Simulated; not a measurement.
# Be4F6: results and run times by method

Be4F6 has 10 atoms, and is taken here with a charge of +1 and with spin multiplicity 2. A run at the CCSD(T)/def2-SVP level (120 basis functions) needed 56 s, on 4 threads of an Intel Xeon 6975P-C (Granite Rapids), building on an earlier run. Every run below took under a minute.

Neighbour distances: Be–F 1.39 to 1.68 Å, Be–Be 2.19 Å. Single points, computed with an electronic-structure code. Settings: unrestricted; no search from other starts. Hardware for each run: 4 threads of an Intel Xeon 6975P-C (Granite Rapids).

| Method | Basis | Energy (hartree) | Correlation energy (hartree) | Wall time | Notes |
| --- | --- | --- | --- | --- | --- |
| PBE-D4 | def2-TZVP (262 functions) | −657.87533 | – | 3.0 s | started from an earlier run; also forces |
| r²SCAN-D4 | def2-TZVP (262 functions) | −658.30077 | – | 4.9 s | started from an earlier run |
| HF | STO-3G (50 functions) | −646.52325 | – | 0.40 s |  |
| BHLYP-D4 | def2-TZVP (262 functions) | −658.36877 | – | 5.0 s | started from an earlier run |
| CAM-B3LYP-D4 | def2-TZVP (262 functions) | −658.40601 | – | 6.0 s | started from an earlier run |
| PBE0-D4 | def2-TZVP (262 functions) | −657.89426 | – | 5.5 s | started from an earlier run |
| MP2 | def2-TZVP (262 functions) | −657.51709 | −1.76042 | 4.9 s | 6 frozen orbitals; started from an earlier run |
| CCSD(T) | def2-SVP (120 functions) | −656.19156 | −1.25760 | 56 s | 6 frozen orbitals; started from an earlier run |

No ratio to PBE-D4/def2-TZVP is drawn for the higher levels, since the runs differ in settings.

The CCSD(T)/def2-SVP run was launched with `dft run in.yaml --threads 4 --pin off --events-out ev --progress --plain --max-ram 4787MiB`.

Each time is the wall time of a single run on a host shared with other jobs, which makes it rough. The times of the program are those of a development build of December 2026. Results belong to these settings; their convergence is not shown here.
